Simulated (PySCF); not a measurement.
C5H7FO2: results and run times by method

C5H7FO2 (SMILES CCOC(=O)C=CF) has 15 atoms, and is taken here as neutral and with spin multiplicity 1. An NMR calculation at the HSE06/pcseg-1 level (147 basis functions) finished in 26 s in PySCF, on 1 thread of an Arm Neoverse V2.

Neighbour distances: C–F 1.33 Å, C–O 1.21 to 1.43 Å, C–C 1.33 to 1.52 Å, C–H 1.08 to 1.10 Å. NMR calculations, run with PySCF 2.14.0 (with in-house routines). Settings: density fitting. Each run used 1 thread of an Arm Neoverse V2.

Method  Basis                     Mean C shielding (ppm)  Mean H shielding (ppm)  HOMO–LUMO gap (eV)  Wall time  Notes
HSE06   pcseg-1 (147 functions)   90.5                    28.21                   6.08                26 s
PBE0    pcseg-1 (147 functions)   91.1                    28.21                   6.87                14 s
X3LYP   pcSseg-1 (171 functions)  74.9                    28.17                   6.54                19 s       also field gradients

No ratio to HSE06/pcseg-1 is drawn for X3LYP/pcSseg-1, since the runs differ in settings.

Each time is the wall time of a single run on a host shared with other jobs, which makes it rough. Results belong to these settings; their convergence is not shown here.
